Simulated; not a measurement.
# Timings for C4H6ClF3O: r²SCAN, CCSD(T) and more

C4H6ClF3O (SMILES OCCC(F)(Cl)C(F)F) has 15 atoms, and is taken here as neutral and with spin multiplicity 1. A run at the CCSD(T)/def2-SVP level (160 basis functions) finished in 86 s, on 4 threads of an Arm Neoverse V1. Every run below took under five minutes.

Neighbour distances include: C–Cl 1.80 Å, C–F 1.35 to 1.37 Å, C–O 1.42 Å, C–C 1.52 to 1.54 Å. Single points, run with an electronic-structure code. Each one ran with 4 threads of an Arm Neoverse V1.

| Method | Basis | Energy (hartree) | Correlation energy (hartree) | Wall time | Notes |
| --- | --- | --- | --- | --- | --- |
| MP2 | def2-TZVPP (374 functions) | −989.71240 | −1.84372 | 14 s | 13 frozen orbitals |
| CCSD(T) | def2-SVP (160 functions) | −988.58765 | −1.51697 | 86 s | 13 frozen orbitals |

No ratio is drawn from the two times, since the runs differ in settings.

Another geometry was used too. Neighbour distances include: C–Cl 1.79 Å, C–F 1.35 to 1.37 Å, C–O 1.41 Å, C–C 1.53 to 1.54 Å. Single point, computed with an electronic-structure code. Settings: def2-SVP (160 functions); no search from other starts. r²SCAN-D4 took 2.6 s on 4 threads of an Arm Neoverse V1. Result: energy −990.15259 hartree.

The CCSD(T)/def2-SVP run was launched with `dft run input.yaml --threads 4 --pin off --max-ram 7830MiB --events-out events.jsonl --progress --plain --runs-dir runs`.

Each time is the wall time of a single run on a host shared with other jobs, which makes it rough. The times of the program are those of a development build of December 2026. Unless noted, its times include a search for a lower state from other starts. The results hold for the settings shown, and need not be converged.
